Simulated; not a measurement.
Timings for Zn2H2O: PBE, B3LYP and more

Zn2H2O has 5 atoms, and is taken here with a charge of +1 and with spin multiplicity 2. A geometry optimisation at the B3LYP-D4/def2-TZVPP level (187 basis functions) took 55 s, on 4 threads of an Intel Xeon at 2.7 GHz. Every run below took under five minutes.

Neighbour distances at the start: Zn–Zn 2.54 Å, Zn–O 2.09 Å, O–H 0.98 Å. Geometry optimisations, computed with an electronic-structure code. Settings: unrestricted.

Method     Basis                       Energy (hartree)  Wall time  Hardware
PBE-D4     def2-SVP (86 functions)     −3633.77159       15 s       2 threads, Intel Xeon Platinum 8259CL (Cascade Lake)
r²SCAN-D4  def2-TZVPP (187 functions)  −3634.94286       75 s       4 threads, Intel Xeon at 2.7 GHz
HF         def2-SVP (86 functions)     −3630.88940       29 s       2 threads, Intel Xeon Platinum 8259CL (Cascade Lake)
B3LYP-D4   def2-TZVPP (187 functions)  −3635.12650       55 s       4 threads, Intel Xeon at 2.7 GHz
PBE0-D4    def2-TZVPP (187 functions)  −3634.43819       88 s       4 threads, Intel Xeon at 2.5 GHz (Skylake/Cascade Lake)

No ratio to PBE-D4/def2-SVP is drawn for r²SCAN-D4/def2-TZVPP, B3LYP-D4/def2-TZVPP or PBE0-D4/def2-TZVPP, since the runs differ in hardware and settings.

The B3LYP-D4/def2-TZVPP run was launched with:
    dft run input.yaml --threads 4 --pin off --max-ram 10240MiB --backend cpu --events-out ev --progress --plain --runs-dir out

Times are wall-clock times, each measured once on a shared host, where other jobs can slow it. The times of the program are those of a development build of December 2026. Unless noted, its times include a search for a lower state from other starts. Results belong to these settings; their convergence is not shown here.
